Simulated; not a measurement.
# Mo23GaS48 at 3 levels of theory: results, times and hardware

The system is a supercell of composition Mo23GaS48 with a charge of +1 per cell. A run at the HSE06 level (72 atoms, 1×1×1 shifted k mesh) needed 65 s, on one NVIDIA H100 GPU and 4 threads of an AMD EPYC 7R13 (Zen 3), building on an earlier run. Every run below took under five minutes.

Cell: 72 atoms, edges of 10.816, 10.816 and 12.083 Å, angles of 90°, 90° and 120°, 17.00 Å³ per atom. Single points with forces, run with an electronic-structure code. Settings: spin-polarised; total moment held. Hardware for each run: one NVIDIA H100 GPU and 4 threads of an AMD EPYC 7R13 (Zen 3).
- PBE (plane waves to 420 eV with PAW (an earlier set); 2×2×2 shifted mesh; started from an earlier run; also populations, field gradients and analysis of states): 23 s; gap 0.10 eV, largest force 0.196 eV/Å, net moment 2.00 μB
- r²SCAN (plane waves to 500 eV with PAW (an earlier set); 1×1×1 shifted mesh): 9.9 s; gap 0.17 eV, largest force 0.277 eV/Å, net moment 2.00 μB
- HSE06 (plane waves to 420 eV with PAW (an earlier set); 1×1×1 shifted mesh; started from an earlier run; also populations, field gradients and analysis of states): 65 s; largest force 0.594 eV/Å

No ratio to PBE is drawn for r²SCAN or HSE06, since the runs differ in settings. At one k point in this cell, the results of HSE06 may be off.

Each time is the wall time of a single run on a host shared with other jobs, which makes it rough. Other jobs may have used the GPU too. The times of the program are those of a development build of December 2026. With spin, its times can include a search for a lower state. Gaps lie between the cell's highest filled and lowest empty level on the k mesh. Results belong to these settings; their convergence is not shown here.
